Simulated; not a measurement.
# MgAlH2OCl: results and run times by method

MgAlH2OCl has 6 atoms, and is taken here as neutral and with spin multiplicity 1. A run at the CCSD(T)/def2-TZVPP level (175 basis functions) needed 52 s, on 2 threads of an Arm Neoverse V1.

Neighbour distances include: Al–Cl 2.10 Å, Mg–Al 3.25 Å, Al–O 1.70 Å, Al–H 1.58 Å. Single points, computed with an electronic-structure code. Settings: def2-TZVPP (175 functions). Each run used 2 threads of an Arm Neoverse V1.

| Method | Energy (hartree) | Correlation energy (hartree) | HOMO–LUMO gap (eV) | Wall time | Notes |
| --- | --- | --- | --- | --- | --- |
| PBE-D4 | −978.78290 | – | – | 1.8 s |  |
| r²SCAN-D4 | −979.18451 | – | – | 4.7 s |  |
| B3LYP-D4 | −979.38086 | – | – | 2.5 s |  |
| PBE0-D4 | −978.85934 | – | 4.04 | 2.7 s |  |
| ωB97M-V | −979.23915 | – | – | 9.5 s |  |
| CCSD(T) | −977.99811 | −0.76404 | – | 52 s | 12 frozen orbitals |

On like hardware and at like settings, r²SCAN-D4 took about 2.6 times as long as PBE-D4, ωB97M-V about 5.3 times and CCSD(T) about 29 times.

The CCSD(T) run was launched with `dft run in.yaml --threads 2 --pin off --events-out ev --progress --plain --max-ram 4352MiB`.

Times are wall-clock times, each measured once on a host shared with other jobs, which makes it rough. The times of the program are those of a development build of December 2026. Unless noted, its times include a search for a lower state from other starts. Results belong to these settings; their convergence is not shown here.
